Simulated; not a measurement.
# How long does B3LYP take for AlGeOF3?

AlGeOF3 (SMILES [F][Al]([F])[F].[O]=[Ge]) has 6 atoms, and is taken here as neutral and with spin multiplicity 1. A run at the B3LYP/def2-SVPD level (154 basis functions) took 11 s, on 1 thread of an Intel Xeon at 2.7 GHz. Every run below took under a minute.

Neighbour distances: Ge–O 1.58 Å, Al–F 1.63 Å. No bond of normal length joins AlF3 and GeO, which come within 3.02 Å. Single points, computed with an electronic-structure code. Settings: def2-SVPD (154 functions). Each run used 1 thread of an Intel Xeon at 2.7 GHz.
- BLYP-D4: 7.5 s; energy −2693.87061 hartree
- PBE-D4: 8.4 s; energy −2693.00947 hartree
- B97M-V: 23 s; energy −2693.20834 hartree
- B3LYP: 11 s; energy −2693.87443 hartree
- LC-ωPBE: 8.7 s; energy −2693.23228 hartree

At the same numerical settings on the same kind of machine, B3LYP took about 1.3 times as long as PBE-D4. No ratio to PBE-D4 is drawn for B97M-V, since the runs differ in settings.

The B3LYP run was launched with `dft run molecule.yaml --threads 1 --pin off --max-ram 2610MiB --events-out events.jsonl --progress --plain --runs-dir runs`.

Times are wall-clock times, each measured once on a host shared with other jobs, which makes it rough. The program was a development build of December 2026, and later builds may differ in speed. Unless noted, its times include a search for a lower state from other starts. Results belong to these settings; their convergence is not shown here.
